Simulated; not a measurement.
# C3H6AuN at 11 levels of theory: results, times and hardware

C3H6AuN (SMILES CC#[N+][Au-][CH3]) has 11 atoms, and is taken here as neutral and with spin multiplicity 1. A run at the CCSD(T)/def2-TZVPP level (264 basis functions) needed 6.8 min, on 4 threads of an Arm Neoverse V1. Every run below took under ten minutes.

Neighbour distances include: Au–N 2.05 Å, Au–C 2.02 Å, C–N 1.15 Å, C–C 1.44 Å. Single points, computed with an electronic-structure code. Settings: core potential. Each one ran with 4 threads of an Arm Neoverse V1.

| Method | Basis | Energy (hartree) | Correlation energy (hartree) | HOMO–LUMO gap (eV) | Dipole (D) | Wall time | Notes |
| --- | --- | --- | --- | --- | --- | --- | --- |
| LDA | def2-TZVPP (264 functions) | −306.75298 | – | 4.04 | – | 1.3 s |  |
| BLYP-D4 | def2-TZVPP (264 functions) | −308.42878 | – | 3.97 | – | 2.1 s |  |
| B97M-V | def2-TZVPP (264 functions) | −308.47297 | – | 4.15 | – | 10 s |  |
| r²SCAN-D4 | def2-TZVPP (264 functions) | −308.45463 | – | 4.38 | 7.59 | 4.7 s | also forces |
| HSE06-D4 | def2-TZVPP (264 functions) | −308.27287 | – | 5.07 | – | 3.3 s |  |
| PBE0-D4 | def2-TZVPP (264 functions) | −308.28365 | – | 5.84 | – | 3.0 s |  |
| ωB97X-V | def2-TZVPP (264 functions) | −308.40219 | – | 10.06 | – | 8.5 s |  |
| B2PLYP | def2-TZVPP (264 functions) | −308.21003 | – | – | – | 6.0 s | 4 frozen orbitals |
| MP2 | def2-QZVPP (496 functions) | −307.88980 | −1.47905 | – | – | 23 s | 4 frozen orbitals |
| RPA@PBE | def2-TZVPP (264 functions) | −308.30305 | −1.96542 | – | – | 7.5 s | 4 frozen orbitals |
| CCSD(T) | def2-TZVPP (264 functions) | −307.78613 | −1.38368 | – | – | 6.8 min | 4 frozen orbitals |

At the same numerical settings on the same kind of machine, B2PLYP/def2-TZVPP took about 4.6 times as long as LDA/def2-TZVPP, RPA@PBE/def2-TZVPP about 5.8 times and CCSD(T)/def2-TZVPP about 310 times. No ratio to LDA/def2-TZVPP is drawn for r²SCAN-D4/def2-TZVPP or MP2/def2-QZVPP, since the runs differ in settings.

The CCSD(T)/def2-TZVPP run was launched with `dft run in.yaml --threads 4 --pin off --events-out ev --progress --plain --max-ram 10444MiB`.

Times are wall-clock times, each measured once on a host shared with other jobs, which makes it rough. The times of the program are those of a development build of December 2026. Unless noted, its times include a search for a lower state from other starts. The results hold for the settings shown, and need not be converged.
